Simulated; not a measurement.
# TiCl3F: results and run times by method

TiCl3F has 5 atoms, and is taken here with a charge of +1 and with spin multiplicity 2. A run at the PBE0-D4/def2-TZVP level (187 basis functions) finished in 8.0 s, on 4 threads of an Arm Neoverse V2, building on an earlier run.

Neighbour distances: Ti–Cl 2.18 Å, Ti–F 1.73 Å. Single points, run with an electronic-structure code. Settings: def2-TZVP (187 functions); unrestricted; no search from other starts; started from an earlier run. Hardware for each run: 4 threads of an Arm Neoverse V2.

| Method | Energy (hartree) | Wall time |
| --- | --- | --- |
| PBE-D4 | −2329.02234 | 4.6 s |
| r²SCAN-D4 | −2329.72167 | 13 s |
| PBE0-D4 | −2329.10448 | 8.0 s |

No ratio to PBE-D4 is drawn for r²SCAN-D4 or PBE0-D4, because of a start from an earlier run.

The PBE0-D4 run was launched with `dft run in.yaml --threads 4 --pin off --events-out ev --progress --plain --max-ram 3916MiB`.

Each time is the wall time of a single run on a shared host, where other jobs can slow it. The program was a development build of December 2026, and later builds may differ in speed. Results belong to these settings; their convergence is not shown here.
